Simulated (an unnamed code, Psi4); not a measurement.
# C9H12F3Os: B97-3c and PBE0

C9H12F3Os has 25 atoms, and is taken here as neutral and with spin multiplicity 2. A run at the PBE0/def2-SVPD level (380 basis functions) needed 52 s in the unnamed code, on 8 threads of an Intel Xeon 6975P-C (Granite Rapids).

Neighbour distances: Os–C 1.95 to 2.18 Å, C–F 1.40 Å, C–C 1.35 to 1.36 Å, C–H 1.10 to 1.12 Å. Single point, run with the unnamed code. Settings: def2-SVPD (380 functions); unrestricted; core potential. PBE0 took 52 s on 8 threads of an Intel Xeon 6975P-C (Granite Rapids). Result: energy −739.03177 hartree.

Another geometry was used too. Neighbour distances: Os–C 2.00 to 2.10 Å, C–F 1.39 Å, C–C 1.32 to 1.33 Å, C–H 1.08 to 1.11 Å. Single point, run with Psi4 1.11. Settings: def2-mTZVP (300 functions); unrestricted; core potential. B97-3c result: energy −740.18600 hartree, dipole 4.54 D.

The PBE0/def2-SVPD run was launched with `dft run input.yaml --threads 8 --pin off --max-ram 20880MiB --events-out events.jsonl --progress --plain --runs-dir runs`.

Each time is the wall time of a single run on a shared host, where other jobs can slow it. The unnamed code was a development build of December 2026, and later builds may differ in speed. Unless noted, its times include a search for a lower state from other starts. The results hold for the settings shown, and need not be converged.
